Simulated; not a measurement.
# How long does CCSD(T) take for C4H4BBrSe?

C4H4BBrSe (SMILES Bc1c[se]c(Br)c1) has 11 atoms, and is taken here as neutral and with spin multiplicity 1. A run at the CCSD(T)/def2-SVP level (154 basis functions) finished in 2.5 min, on 2 threads of an Intel Xeon at 2.5 GHz (Skylake/Cascade Lake).

Neighbour distances include: C–Br 1.87 Å, C–Se 1.85 to 1.88 Å, C–C 1.37 to 1.44 Å, B–C 1.53 Å. Single points, run with an electronic-structure code. Each one ran with 2 threads of an Intel Xeon at 2.5 GHz (Skylake/Cascade Lake).
- MP2 (def2-TZVPP, 307 functions; 23 frozen orbitals): 55 s; energy −5152.04159 hartree, correlation energy −1.28100 hartree
- CCSD(T) (def2-SVP, 154 functions; 23 frozen orbitals): 2.5 min; energy −5151.08977 hartree, correlation energy −1.14068 hartree

No ratio is drawn from the two times, since the runs differ in settings.

Another geometry was used too. Neighbour distances include: C–Br 1.89 Å, C–Se 1.85 to 1.88 Å, C–C 1.35 to 1.43 Å, B–C 1.54 Å. Single point, run with an electronic-structure code. Settings: def2-SVP (154 functions); no search from other starts. r²SCAN-D4 took 8.1 s on 2 threads of an Intel Xeon at 2.5 GHz (Skylake/Cascade Lake). Result: energy −5154.49527 hartree, HOMO–LUMO gap 3.40 eV.

The CCSD(T)/def2-SVP run was launched with `dft run input.yaml --threads 2 --pin off --max-ram 5220MiB --events-out events.jsonl --progress --plain --runs-dir runs`.

Each time is the wall time of a single run on a host shared with other jobs, which makes it rough. The times of the program are those of a development build of December 2026. Unless noted, its times include a search for a lower state from other starts. The results hold for the settings shown, and need not be converged.
